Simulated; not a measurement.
# How long does CCSD(T) take for CH8OSi3?

CH8OSi3 has 13 atoms, and is taken here as neutral and with spin multiplicity 3, which need not be its ground state. A run at the CCSD(T)/6-31++G** level (150 basis functions) needed 4.3 min, on 4 threads of an Arm Neoverse V2. Every run below took under five minutes.

Neighbour distances include: Si–Si 2.34 to 2.49 Å, Si–O 1.67 to 1.68 Å, Si–C 1.89 Å, Si–H 1.49 Å. Single points, computed with an electronic-structure code. Each run used 4 threads of an Arm Neoverse V2.
- PBE (def2-TZVPP, 300 functions; unrestricted; also forces): 16 s; energy −985.99972 hartree, dipole 1.68 D
- CCSD(T) (6-31++G**, 150 functions; 17 frozen orbitals; restricted open-shell; density fitting): 4.3 min; energy −984.69709 hartree, correlation energy −0.70121 hartree

No ratio is drawn from the two times, since the runs differ in settings.

The CCSD(T)/6-31++G** run was launched with `dft run in.yaml --threads 4 --pin off --events-out ev --progress --plain --max-ram 10444MiB`.

Each time is the wall time of a single run on a shared host, where other jobs can slow it. The times of the program are those of a development build of December 2026. Unless noted, its times include a search for a lower state from other starts. The results hold for the settings shown, and need not be converged.
